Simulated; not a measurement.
# What PBE and CCSD(T) cost for BSiNH

BSiNH has 4 atoms, and is taken here with a charge of −1 and with spin multiplicity 1. A run at the CCSD(T)/def2-TZVPPD level (139 basis functions) needed 20 s, on 2 threads of an Arm Neoverse V2. Every run below took under a minute.

Neighbour distances: B–Si 1.92 Å, B–N 1.31 Å, N–H 1.01 Å. Single points, computed with an electronic-structure code. Settings: def2-TZVPPD (139 functions). Hardware for each run: 2 threads of an Arm Neoverse V2.

| Method | Energy (hartree) | Correlation energy (hartree) | HOMO–LUMO gap (eV) | Wall time | Notes |
| --- | --- | --- | --- | --- | --- |
| PBE-D4 | −369.44337 | – | – | 2.6 s |  |
| r²SCAN-D4 | −369.61054 | – | – | 4.5 s |  |
| B3LYP-D4 | −369.72122 | – | – | 3.0 s |  |
| PBE0-D4 | −369.46647 | – | 1.47 | 1.4 s |  |
| ωB97M-V | −369.64261 | – | – | 10 s |  |
| CCSD(T) | −369.06802 | −0.45054 | – | 20 s | 7 frozen orbitals |

With matching settings and hardware, r²SCAN-D4 took about 1.7 times as long as PBE-D4, ωB97M-V about 3.8 times and CCSD(T) about 7.7 times. The highest filled level lies above zero in at least one run, where the extra charge is then held only by the finite basis.

The CCSD(T) run was launched with `dft run in.yaml --threads 2 --pin off --events-out ev --progress --plain --max-ram 4352MiB`.

Times are wall-clock times, each measured once on a shared host, where other jobs can slow it. The times of the program are those of a development build of December 2026. Unless noted, its times include a search for a lower state from other starts. Results belong to these settings; their convergence is not shown here.
